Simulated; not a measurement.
# Timings for CH4FGaInN: r²SCAN50 and PBE0

CH4FGaInN has 9 atoms, and is taken here with a charge of −1 and with spin multiplicity 2. A run at the PBE0-D3(BJ)/ANO-RCC-VTZP level (257 basis functions) needed 7.8 min, on 4 threads of an Arm Neoverse V1. Every run below took under ten minutes.

Neighbour distances include: In–N 2.54 Å, In–C 2.17 Å, Ga–F 1.77 Å, Ga–C 1.99 Å. Single point with forces, run with an electronic-structure code. Settings: ANO-RCC-VTZP (257 functions); unrestricted. PBE0-D3(BJ) took 7.8 min on 4 threads of an Arm Neoverse V1. Result: energy −8019.17559 hartree.

Another geometry was used too. Neighbour distances include: In–N 2.58 Å, In–C 2.21 Å, Ga–F 1.81 Å, Ga–C 1.96 Å. The geometry need not be a minimum. Single point, run with an electronic-structure code. Settings: def2-TZVP (215 functions); unrestricted; core potential. r²SCAN50 took 17 s on 4 threads of an Arm Neoverse V1. Result: energy −2309.95744 hartree.

The PBE0-D3(BJ)/ANO-RCC-VTZP run was launched with `dft run in.yaml --threads 4 --pin off --events-out ev --progress --plain --max-ram 10444MiB`.

Each time is the wall time of a single run on a host shared with other jobs, which makes it rough. The program was a development build of December 2026, and later builds may differ in speed. Unless noted, its times include a search for a lower state from other starts. Results belong to these settings; their convergence is not shown here.
